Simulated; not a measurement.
# TiHOCl3: results and run times by method

TiHOCl3 has 6 atoms, and is taken here as neutral and with spin multiplicity 1. A run at the CCSD(T)/def2-TZVPP level (235 basis functions) finished in 2.2 min, on 8 threads of an Arm Neoverse V1.

Neighbour distances: Ti–Cl 2.22 to 2.55 Å, Ti–O 1.59 Å, Cl–H 1.29 Å. The geometry need not be a minimum. Single points, run with an electronic-structure code. Each one ran with 8 threads of an Arm Neoverse V1.

| Method | Basis | Energy (hartree) | Correlation energy (hartree) | HOMO–LUMO gap (eV) | Wall time | Notes |
| --- | --- | --- | --- | --- | --- | --- |
| LDA | def2-TZVPP (235 functions) | −2299.17502 | – | – | 1.0 s |  |
| PBE-D4 | def2-TZVPP (235 functions) | −2305.34576 | – | – | 1.6 s |  |
| B97M-V | def2-TZVPP (235 functions) | −2305.59316 | – | – | 9.0 s |  |
| r²SCAN-D4 | def2-TZVPP (235 functions) | −2306.04175 | – | – | 7.0 s |  |
| HF | STO-3G (51 functions) | −2278.22821 | – | – | 0.25 s |  |
| B3LYP-D4 | def2-TZVPP (235 functions) | −2306.25321 | – | – | 6.0 s |  |
| PBE0-D4 | def2-TZVPP (235 functions) | −2305.44700 | – | 5.96 | 6.0 s |  |
| ωB97M-V | def2-TZVPP (235 functions) | −2306.02657 | – | – | 13 s |  |
| B2PLYP | def2-TZVPP (235 functions) | −2305.59808 | – | – | 14 s | 21 frozen orbitals |
| MP2 | def2-QZVPP (390 functions) | −2304.05531 | −1.39778 | – | 31 s | 21 frozen orbitals |
| RPA@PBE | def2-TZVPP (235 functions) | −2304.46478 | −1.97226 | – | 7.0 s | 21 frozen orbitals |
| CCSD(T) | def2-TZVPP (235 functions) | −2303.97110 | −1.37013 | – | 2.2 min | 21 frozen orbitals |

At the same numerical settings on the same kind of machine, CCSD(T)/def2-TZVPP took about 82 times as long as PBE-D4/def2-TZVPP. No ratio to PBE-D4/def2-TZVPP is drawn for the other higher levels, because of different settings or possibly different loads on the hosts.

The CCSD(T)/def2-TZVPP run was launched with `dft run in.yaml --threads 8 --pin off --events-out ev --progress --plain --max-ram 19148MiB`.

Each time is the wall time of a single run on a shared host, where other jobs can slow it. The times of the program are those of a development build of December 2026. Unless noted, its times include a search for a lower state from other starts. The results hold for the settings shown, and need not be converged.
